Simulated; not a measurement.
# The cost of calculations on CsW3O9

The system is a crystal of composition CsW3O9. A relaxation of cell and atoms at the r²SCAN level (13 atoms, 6×6×8 k mesh) took 3.0 min, on 1 thread of an Arm Neoverse V2.

Starting cell: 13 atoms, space group P6/mmm, edges of 7.477, 7.477 and 3.841 Å, angles of 90°, 90° and 120°, 14.31 Å³ per atom. Relaxations of cell and atoms, computed with an electronic-structure code. Settings: a 6×6×8 k mesh; no spin polarisation.
- PBE (plane waves to 420 eV with PAW): 2.6 min on 1 thread of an Arm Neoverse V1; relaxed volume 14.32 Å³/atom, no gap
- r²SCAN (plane waves to 500 eV with PAW): 3.0 min on 1 thread of an Arm Neoverse V2; relaxed volume 13.96 Å³/atom, no gap

No ratio is drawn from the two times, since the runs differ in hardware and settings.

The r²SCAN run was launched with `dft run input.yaml --threads 1 --pin off --max-ram 2560MiB --backend cpu --events-out ev --progress --plain --runs-dir out`.

Each time is the wall time of a single run on a shared host, where other jobs can slow it. The program was a development build of December 2026, and later builds may differ in speed. The results hold for the settings shown, and need not be converged.
